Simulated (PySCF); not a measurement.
# How long does B3LYP take for C6H18Re?

C6H18Re has 25 atoms, and is taken here with a charge of +1 and with spin multiplicity 1. A run at the B3LYP level (206 basis functions) took 25 s in PySCF, on 4 threads of an Arm Neoverse V2, building on an earlier run. Every run below took under a minute.

Neighbour distances: Re–C 2.07 to 2.18 Å, C–H 1.10 to 1.12 Å. Single points with forces, run with PySCF 2.14.0. Settings: Re def2-SVP with ECP60, C def2-SVP, H def2-SVP (206 functions); density fitting; started from an earlier run. Each one ran with 4 threads of an Arm Neoverse V2.

| Method | Energy (hartree) | HOMO–LUMO gap (eV) | Wall time |
| --- | --- | --- | --- |
| BLYP | −317.05245 | 3.17 | 22 s |
| BP86 | −317.37371 | 3.17 | 22 s |
| HF | −314.57705 | 11.53 | 8.8 s |
| B3LYP | −317.26178 | 4.77 | 25 s |

No ratio to BLYP is drawn for B3LYP, because of a start from an earlier run.

The B3LYP run was launched with `OMP_NUM_THREADS=4 python run.py`.

Each time is the wall time of a single run on a shared host, where other jobs can slow it. The results hold for the settings shown, and need not be converged.
